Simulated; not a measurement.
# The cost of calculations on CHGeLiZn

CHGeLiZn has 5 atoms, and is taken here as neutral and with spin multiplicity 1. A run at the r²SCAN-D4/def2-SVP level (91 basis functions) took 7.5 s, on 1 thread of an Intel Xeon at 2.5 GHz (Skylake/Cascade Lake). Every run below took under a minute.

Neighbour distances include: Zn–Ge 2.49 Å, Ge–C 1.78 Å, Li–Ge 2.91 Å, Li–C 1.90 Å. Single points, computed with an electronic-structure code. Hardware for each run: 1 thread of an Intel Xeon at 2.5 GHz (Skylake/Cascade Lake).

| Method | Basis | Energy (hartree) | Wall time | Notes |
| --- | --- | --- | --- | --- |
| r²SCAN-D4 | def2-SVP (91 functions) | −3901.95382 | 7.5 s | no search from other starts |
| HF | STO-3G (47 functions) | −3854.19431 | 19 s |  |

No cost ratio is given, since the runs differ in settings. A busy host probably lengthened the run of HF/STO-3G.

The r²SCAN-D4/def2-SVP run was launched with `dft run input.yaml --threads 1 --pin off --max-ram 2610MiB --events-out events.jsonl --progress --plain --runs-dir runs`.

Each time is the wall time of a single run on a shared host, where other jobs can slow it. The program was a development build of December 2026, and later builds may differ in speed. Unless noted, its times include a search for a lower state from other starts. The results hold for the settings shown, and need not be converged.
